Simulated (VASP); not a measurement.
# How long does r²SCAN take for CsNa4Mg3?

The system is a crystal of composition CsNa4Mg3. A run at the r²SCAN level (8 atoms, 6×6×4 k mesh) needed 25 min in VASP, with 1 MPI rank on an Intel Xeon.

Cell: 8 atoms, space group P-3m1, edges of 5.691, 5.691 and 13.530 Å, angles of 90°, 90° and 120°, 47.43 Å³ per atom. Single points with forces and stress, run with VASP 6.6.1. Settings: a 6×6×4 k mesh; no spin polarisation. Hardware for each run: 1 MPI rank on an Intel Xeon.

| Method | Basis | Gap (eV) | Pressure (GPa) | Largest force (eV/Å) | Wall time | Notes |
| --- | --- | --- | --- | --- | --- | --- |
| PBE | PAW (Cs_sv, Mg, Na_pv), 600 eV | none | 0.0 | 0.005 | 5.3 min |  |
| r²SCAN | PAW (Cs_sv, Mg, Na_pv), 660 eV | none | −0.1 | 0.071 | 25 min | also fields on a grid |

No ratio is drawn from the two times, since the runs differ in settings. The time of r²SCAN includes a first step with PBE, which took 6.6 min.

Each step of the r²SCAN run was launched with `mpirun -np 1 vasp_std > vasp.out`.

Times are wall-clock times, each measured once on a host shared with other jobs, which makes it rough. The results hold for the settings shown, and need not be converged.
